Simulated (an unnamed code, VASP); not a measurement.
# How long does r²SCAN take for LiBe16?

The system is a supercell of composition LiBe16. A relaxation of the atoms at the r²SCAN level (17 atoms, 5×5×3 k mesh) took 5.4 min in the unnamed code, on 2 threads of an Arm Neoverse V2.

Starting cell: 17 atoms, edges of 4.580, 3.966 and 7.177 Å, angles of 90°, 7.67 Å³ per atom. Relaxation of the atoms, run with the unnamed code. Further output: fields on a grid. Settings: plane waves to 500 eV with PAW; a 5×5×3 k mesh; no spin polarisation. r²SCAN took 5.4 min on 2 threads of an Arm Neoverse V2. Result: no gap.

Starting cell: 17 atoms, edges of 4.580, 3.966 and 7.177 Å, angles of 90°, 7.67 Å³ per atom. Its atoms' positions may differ from those above. Relaxation of the atoms, computed with VASP 6.6.1. Settings: plane waves to 650 eV with PAW (Be, Li_sv); a 4×4×3 k mesh; no spin polarisation; PBEsol, with 1 MPI rank on an AMD EPYC (Zen 5). Result: no gap.

The r²SCAN run was launched with `dft run input.yaml --threads 2 --pin off --max-ram 5120MiB --backend cpu --events-out ev --progress --plain --runs-dir out`.

Each time is the wall time of a single run on a shared host, where other jobs can slow it. The times of the unnamed code are those of a development build of December 2026. The results hold for the settings shown, and need not be converged.
